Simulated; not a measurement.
Timings for C2H10Si2: PBE, CCSD(T) and more

C2H10Si2 has 14 atoms, and is taken here as neutral and with spin multiplicity 1. A run at the CCSD(T)/def2-TZVPP level (286 basis functions) took 45 s, on 8 threads of an Intel Xeon Platinum 8488C (Sapphire Rapids).

Neighbour distances: Si–Si 2.35 Å, C–C 1.32 Å, Si–H 1.49 Å, C–H 1.08 Å. No bond of normal length joins Si2H6 and C2H4, which come within 3.08 Å. The geometry need not be a minimum. Single points, computed with an electronic-structure code. Hardware for each run: 8 threads of an Intel Xeon Platinum 8488C (Sapphire Rapids).

Method     Basis                       Energy (hartree)  Correlation energy (hartree)  HOMO–LUMO gap (eV)  Wall time  Notes
BLYP-D4    def2-TZVPP (286 functions)  −661.16600        –                             –                   1.1 s
PBE-D4     def2-TZVPP (286 functions)  −660.78537        –                             –                   1.0 s
B97M-V     def2-TZVPP (286 functions)  −661.06331        –                             –                   3.0 s
r²SCAN-D4  def2-TZVPP (286 functions)  −661.09880        –                             –                   1.6 s
HF         STO-3G (38 functions)       −651.76408        –                             –                   0.10 s
B3LYP-D4   def2-TZVPP (286 functions)  −661.28298        –                             –                   1.4 s
PBE0-D4    def2-TZVPP (286 functions)  −660.86155        –                             7.80                1.4 s
ωB97M-V    def2-TZVPP (286 functions)  −661.09348        –                             –                   3.2 s
PBE-QIDH   def2-TZVPP (286 functions)  −660.67065        –                             –                   2.7 s      12 frozen orbitals
MP2        def2-QZVPP (554 functions)  −660.09597        −0.64536                      –                   11 s       12 frozen orbitals
RPA@PBE    def2-TZVPP (286 functions)  −660.51380        −1.13867                      –                   2.3 s      12 frozen orbitals
CCSD(T)    def2-TZVPP (286 functions)  −660.13257        −0.70380                      –                   45 s       12 frozen orbitals

With matching settings and hardware, PBE-QIDH/def2-TZVPP took about 2.7 times as long as PBE-D4/def2-TZVPP, RPA@PBE/def2-TZVPP about 2.3 times and CCSD(T)/def2-TZVPP about 45 times. No ratio to PBE-D4/def2-TZVPP is drawn for MP2/def2-QZVPP, since the runs differ in settings.

The CCSD(T)/def2-TZVPP run was launched with:
    dft run in.yaml --threads 8 --pin off --events-out ev --progress --plain --max-ram 19148MiB

Times are wall-clock times, each measured once on a host shared with other jobs, which makes it rough. The times of the program are those of a development build of December 2026. Unless noted, its times include a search for a lower state from other starts. Results belong to these settings; their convergence is not shown here.
